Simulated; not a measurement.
# What PBE and RPA@PBE cost for Ti2Al4

Ti2Al4 has 6 atoms, and is taken here as neutral and with spin multiplicity 1. A run at the RPA@PBE/def2-TZVP level (238 basis functions) needed 50 s, on 4 threads of an Arm Neoverse V1, building on an earlier run. Every run below took under a minute.

Neighbour distances: Ti–Ti 2.45 Å, Ti–Al 2.54 to 2.67 Å, Al–Al 2.61 to 2.81 Å. Single points, run with an electronic-structure code. Settings: def2-TZVP (238 functions); no search from other starts; started from an earlier run. Each one ran with 4 threads of an Arm Neoverse V1.
- PBE-D4 (also forces): 7.5 s; energy −2667.65310 hartree, HOMO–LUMO gap 0.25 eV, dipole 1.96 D
- r²SCAN-D4: 13 s; energy −2668.40641 hartree, HOMO–LUMO gap 0.43 eV
- HF: 26 s; energy −2664.19308 hartree, HOMO–LUMO gap 5.53 eV
- LC-ωPBE: 25 s; energy −2667.70347 hartree, HOMO–LUMO gap 5.51 eV
- PBE0-D4: 15 s; energy −2667.69270 hartree, HOMO–LUMO gap 1.76 eV
- RPA@PBE (30 frozen orbitals): 50 s; energy −2665.84789 hartree, correlation energy −1.85562 hartree

No ratio to PBE-D4 is drawn for the higher levels, since the runs differ in settings.

The RPA@PBE run was launched with `dft run in.yaml --threads 4 --pin off --events-out ev --progress --plain --max-ram 4787MiB`.

Times are wall-clock times, each measured once on a host shared with other jobs, which makes it rough. The program was a development build of December 2026, and later builds may differ in speed. The results hold for the settings shown, and need not be converged.
